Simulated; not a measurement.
# C3H10AlNO at 3 levels of theory: results, times and hardware

C3H10AlNO has 16 atoms, and is taken here as neutral and with spin multiplicity 1. A run at the CCSD(T)/def2-SVP level (138 basis functions) needed 29 s, on 2 threads of an Intel Xeon Platinum 8375C (Ice Lake). Every run below took under a minute.

Neighbour distances include: Al–O 1.72 Å, Al–N 2.05 Å, Al–C 1.96 Å, C–O 1.39 Å. Single points, run with an electronic-structure code. Hardware for each run: 2 threads of an Intel Xeon Platinum 8375C (Ice Lake).
- MP2 (def2-TZVPP, 337 functions; 10 frozen orbitals): 11 s; energy −491.87548 hartree, correlation energy −1.06238 hartree
- CCSD(T) (def2-SVP, 138 functions; 10 frozen orbitals): 29 s; energy −491.38235 hartree, correlation energy −0.94255 hartree

No ratio is drawn from the two times, since the runs differ in settings.

Another geometry was used too. Neighbour distances include: Al–O 1.65 Å, Al–N 2.06 Å, Al–C 1.99 to 2.00 Å, C–O 1.39 Å. Single point, computed with an electronic-structure code. Settings: def2-SVP (138 functions); no search from other starts. r²SCAN-D4 took 2.0 s on 2 threads of an Intel Xeon Platinum 8375C (Ice Lake). Result: energy −492.34810 hartree, HOMO–LUMO gap 6.14 eV.

The CCSD(T)/def2-SVP run was launched with `dft run input.yaml --threads 2 --pin off --max-ram 5220MiB --events-out events.jsonl --progress --plain --runs-dir runs`.

Each time is the wall time of a single run on a shared host, where other jobs can slow it. The times of the program are those of a development build of December 2026. Unless noted, its times include a search for a lower state from other starts. Results belong to these settings; their convergence is not shown here.
